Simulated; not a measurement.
# How long does PBE0 take for GeH2SCl3F?

GeH2SCl3F has 8 atoms, and is taken here as neutral and with spin multiplicity 1. A geometry optimisation at the PBE0-D4/def2-SVP level (128 basis functions) took 75 s, on 4 threads of an Arm Neoverse V1.

Neighbour distances at the start: Ge–Cl 2.13 to 2.15 Å, Ge–S 2.24 Å, S–H 1.35 Å, F–H 0.92 Å. No bond of normal length joins GeHSCl3 and HF, which come within 2.59 Å. Geometry optimisation, computed with an electronic-structure code. Settings: def2-SVP (128 functions). PBE0-D4 took 75 s on 4 threads of an Arm Neoverse V1. Result: energy −3955.16363 hartree, dipole 2.62 D.

Neighbour distances at the start: Ge–Cl 2.13 to 2.15 Å, Ge–S 2.24 Å, S–H 1.33 Å, F–H 0.91 Å. No bond of normal length joins GeHSCl3 and HF, which come within 2.60 Å. Geometry optimisation, run with an electronic-structure code. Settings: def2-SVP (128 functions). HF took 54 s on 2 threads of an AMD EPYC 9R45 (Zen 5). Result: energy −3951.25686 hartree, dipole 1.33 D.

The PBE0-D4 run was launched with `dft run input.yaml --threads 4 --pin off --max-ram 5120MiB --backend cpu --events-out ev --progress --plain --runs-dir out`.

Each time is the wall time of a single run on a host shared with other jobs, which makes it rough. The times of the program are those of a development build of December 2026. Unless noted, its times include a search for a lower state from other starts. Results belong to these settings; their convergence is not shown here.
